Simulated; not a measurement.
CH8Sn2 at 3 levels of theory: results, times and hardware

CH8Sn2 has 11 atoms, and is taken here as neutral and with spin multiplicity 3, which need not be its ground state. A run at the PBE0-D4/def2-TZVP level (179 basis functions) needed 9.0 s, on 4 threads of an Intel Xeon at 2.7 GHz. Every run below took under ten seconds.

Neighbour distances: Sn–C 2.15 Å, Sn–H 1.72 Å, C–H 1.10 Å. Single points, computed with an electronic-structure code. Settings: def2-TZVP (179 functions); unrestricted; no search from other starts; core potential. Each run used 4 threads of an Intel Xeon at 2.7 GHz.

Method     Energy (hartree)  Wall time  Notes
PBE-D4     −471.19462        3.8 s      started from an earlier run
r²SCAN-D4  −471.39572        7.0 s      started from an earlier run
PBE0-D4    −471.21921        9.0 s

No ratio to PBE-D4 is drawn for r²SCAN-D4 or PBE0-D4, because of different settings or a start from an earlier run.

The PBE0-D4 run was launched with:
    dft run in.yaml --threads 4 --pin off --events-out ev --progress --plain --max-ram 3916MiB

Times are wall-clock times, each measured once on a shared host, where other jobs can slow it. The times of the program are those of a development build of December 2026. The results hold for the settings shown, and need not be converged.
